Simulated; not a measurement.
# How long does HSE06 take for Mg32CuO32?

The system is a supercell of composition Mg32CuO32. A run at the HSE06 level (65 atoms, 1×1×1 shifted k mesh) took 20 s, on one NVIDIA GB200 GPU and 8 threads of an Arm Neoverse V2. Every run below took under a minute.

Cell: 65 atoms, edges of 8.429 Å, angles of 90°, 9.21 Å³ per atom. Single point with forces, populations and analysis of states, run with an electronic-structure code. Settings: plane waves to 420 eV with PAW; a 1×1×1 shifted k mesh; spin-polarised; symmetry off. HSE06 took 20 s on one NVIDIA GB200 GPU and 8 threads of an Arm Neoverse V2. Result: gap 0.48 eV, largest force 0.226 eV/Å, net moment 1.00 μB.

At one k point in this cell, the results of HSE06 may be off.

Starting cell: 65 atoms, edges of 8.429 Å, angles of 90°, 9.21 Å³ per atom. Its atoms' positions may differ from those above. Relaxation of the atoms, run with an electronic-structure code. Further output: populations. Settings: plane waves to 420 eV with PAW; a 1×1×1 shifted k mesh; spin-polarised; symmetry off. PBEsol took 4.6 s on one NVIDIA GB200 GPU and 8 threads of an Arm Neoverse V2. Result: gap 0.14 eV, net moment 1.00 μB.

The HSE06 run was launched with `dft run in.yaml --threads 8 --pin off --max-ram 118750MiB --runs-dir r --events-out ev --progress --plain --backend cuda --devices 0, --max-vram 170GiB`.

Each time is the wall time of a single run on a shared host, where other jobs can slow it. Other jobs may have used the GPU too. The program was a development build of December 2026, and later builds may differ in speed. With spin, its times can include a search for a lower state. Gaps lie between the cell's highest filled and lowest empty level on the k mesh. The 1×1×1 mesh is coarse, and a denser one would cost more. The results hold for the settings shown, and need not be converged.
